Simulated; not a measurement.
# C8H5NO2RuS at 6 levels of theory: results, times and hardware

C8H5NO2RuS has 18 atoms, and is taken here as neutral and with spin multiplicity 3, which need not be its ground state. A run at the MP2/def2-SVP level (228 basis functions) took 17 s, on 4 threads of an AMD EPYC 7R43 (Zen 3), building on an earlier run.

Neighbour distances include: Ru–S 2.52 Å, Ru–C 1.88 to 2.45 Å, C–S 1.67 Å, C–O 1.16 Å. Single points, run with an electronic-structure code. Settings: unrestricted; no search from other starts; core potential; started from an earlier run. Each run used 4 threads of an AMD EPYC 7R43 (Zen 3).
- BLYP-D4 (def2-TZVP, 448 functions): 16 s; energy −1006.31361 hartree
- PBE-D4 (def2-TZVP, 448 functions): 18 s; energy −1005.71959 hartree
- r²SCAN-D4 (def2-TZVP, 448 functions): 39 s; energy −1006.17474 hartree
- HF (def2-TZVP, 448 functions): 54 s; energy −1001.85236 hartree
- PBE0-D4 (def2-TZVP, 448 functions): 39 s; energy −1005.68088 hartree
- MP2 (def2-SVP, 228 functions; 16 frozen orbitals): 17 s; energy −1003.24894 hartree, correlation energy −2.15333 hartree

No ratio to PBE-D4/def2-TZVP is drawn for r²SCAN-D4/def2-TZVP, PBE0-D4/def2-TZVP or MP2/def2-SVP, because of different settings or a start from an earlier run.

The MP2/def2-SVP run was launched with `dft run in.yaml --threads 4 --pin off --events-out ev --progress --plain --max-ram 6963MiB`.

Times are wall-clock times, each measured once on a host shared with other jobs, which makes it rough. The program was a development build of December 2026, and later builds may differ in speed. The results hold for the settings shown, and need not be converged.
